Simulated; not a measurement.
# How long does CCSD(T) take for Na2Br?

Na2Br has 3 atoms, and is taken here as neutral and with spin multiplicity 2. A run at the CCSD(T)/def2-TZVPP level (112 basis functions) needed 12 s, on 4 threads of an Arm Neoverse V2, building on an earlier run.

Neighbour distances: Na–Br 2.71 Å, Na–Na 3.29 Å. Single points, computed with an electronic-structure code. Settings: unrestricted; no search from other starts. Hardware for each run: 4 threads of an Arm Neoverse V2.

| Method | Basis | Energy (hartree) | Correlation energy (hartree) | Dipole (D) | Wall time | Notes |
| --- | --- | --- | --- | --- | --- | --- |
| LDA | def2-TZVP (112 functions) | −2893.57522 | – | – | 0.75 s | started from an earlier run |
| PBE-D4 | def2-TZVP (112 functions) | −2898.21056 | – | – | 1.6 s | started from an earlier run |
| r²SCAN-D4 | def2-TZVP (112 functions) | −2898.75520 | – | 2.73 | 4.4 s | started from an earlier run; also forces |
| HF | STO-3G (36 functions) | −2864.24955 | – | – | 0.15 s |  |
| HSE06-D4 | def2-TZVP (112 functions) | −2898.32502 | – | – | 1.9 s | started from an earlier run |
| r²SCAN0-D4 | def2-TZVP (112 functions) | −2898.74115 | – | – | 3.7 s | started from an earlier run |
| ωB97M-V | def2-TZVP (112 functions) | −2898.64730 | – | – | 7.0 s | started from an earlier run |
| MP2 | def2-TZVP (112 functions) | −2896.84255 | −0.61377 | – | 1.0 s | 11 frozen orbitals; started from an earlier run |
| RPA@PBE | def2-TZVP (112 functions) | −2897.12895 | −0.92509 | – | 2.3 s | 11 frozen orbitals; started from an earlier run |
| CCSD(T) | def2-TZVPP (112 functions) | −2896.87257 | −0.64380 | – | 12 s | 11 frozen orbitals; started from an earlier run |

No ratio to PBE-D4/def2-TZVP is drawn for the higher levels, because of different settings or a start from an earlier run.

The CCSD(T)/def2-TZVPP run was launched with `dft run in.yaml --threads 4 --pin off --events-out ev --progress --plain --max-ram 3916MiB`.

Times are wall-clock times, each measured once on a shared host, where other jobs can slow it. The program was a development build of December 2026, and later builds may differ in speed. The results hold for the settings shown, and need not be converged.
